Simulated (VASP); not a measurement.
MnTe2 at 2 levels of theory: results, times and hardware

The system is a crystal of composition MnTe2. A run at the r²SCAN level (6 atoms, 4×4×2 k mesh) needed 2.6 min in VASP, with 1 MPI rank on an AMD EPYC (Zen 5). Every run below took under five minutes.

Cell: 6 atoms, space group P4/nmm, edges of 4.401, 4.401 and 6.577 Å, angles of 90°, 21.23 Å³ per atom. Single point with forces, stress and fields on a grid, computed with VASP 6.6.1. Settings: plane waves to 500 eV with PAW (Mn_pv, Te); a 4×4×2 k mesh; no spin polarisation. LDA took 20 s with 1 MPI rank on an AMD EPYC (Zen 5). Result: no gap, pressure 0.1 GPa, largest force 0.012 eV/Å.

Another cell: 6 atoms, space group P4/nmm, edges of 4.880, 4.880 and 7.058 Å, angles of 90°, 28.02 Å³ per atom. Single point with forces and stress, computed with VASP 6.6.1. Settings: plane waves to 550 eV with PAW (Mn_pv, Te); a 4×4×2 k mesh; no spin polarisation. r²SCAN took 2.6 min with 1 MPI rank on an AMD EPYC (Zen 5). Result: no gap, pressure −0.1 GPa, largest force 0.036 eV/Å.

The time of r²SCAN includes a first step with PBE, which took 41 s.

Each step of the r²SCAN run was launched with:
    mpirun -np 1 vasp_std > vasp.out

Times are wall-clock times, each measured once on a shared host, where other jobs can slow it. The 4×4×2 mesh is coarse, and a denser one would cost more. The results hold for the settings shown, and need not be converged.
